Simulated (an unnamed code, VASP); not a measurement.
# What PBE and HSE06 cost for Rb2NaFeF6

The system is a crystal of composition Rb2NaFeF6. A run at the HSE06 level (10 atoms, 2×2×2 k mesh) took 21 min in VASP, with 1 MPI rank on an Intel Xeon Platinum 8375C (Ice Lake).

Starting cell: 10 atoms, space group Fm-3m, edges of 5.984 Å, angles of 60°, 15.15 Å³ per atom. Relaxation of cell and atoms, computed with the unnamed code. Further output: populations and fields on a grid. Settings: plane waves to 420 eV with PAW; a 6×6×6 k mesh; spin-polarised; PBE-D3(BJ). Result: relaxed volume 15.54 Å³/atom, gap 1.63 eV, net moment 5.00 μB.

Another cell: 10 atoms, space group Fm-3m, edges of 6.238 Å, angles of 60°, 17.17 Å³ per atom. Single point with forces and stress, computed with VASP 6.6.1. Settings: plane waves to 520 eV with PAW (F, Fe, Na_pv, Rb_sv); a 2×2×2 k mesh; no spin polarisation. HSE06 (PRECFOCK = Fast) took 21 min with 1 MPI rank on an Intel Xeon Platinum 8375C (Ice Lake). Result: no gap, pressure −7.5 GPa, largest force 1.084 eV/Å.

The forces show that the atoms are well away from equilibrium. The time of HSE06 includes a first step with PBE, which took 45 s.

Each step of the HSE06 run was launched with `mpirun -np 1 vasp_std > vasp.out`.

Each time is the wall time of a single run on a shared host, where other jobs can slow it. Gaps are read on the k mesh, which can miss the band edges. The 2×2×2 mesh is coarse, and a denser one would cost more. The results hold for the settings shown, and need not be converged.
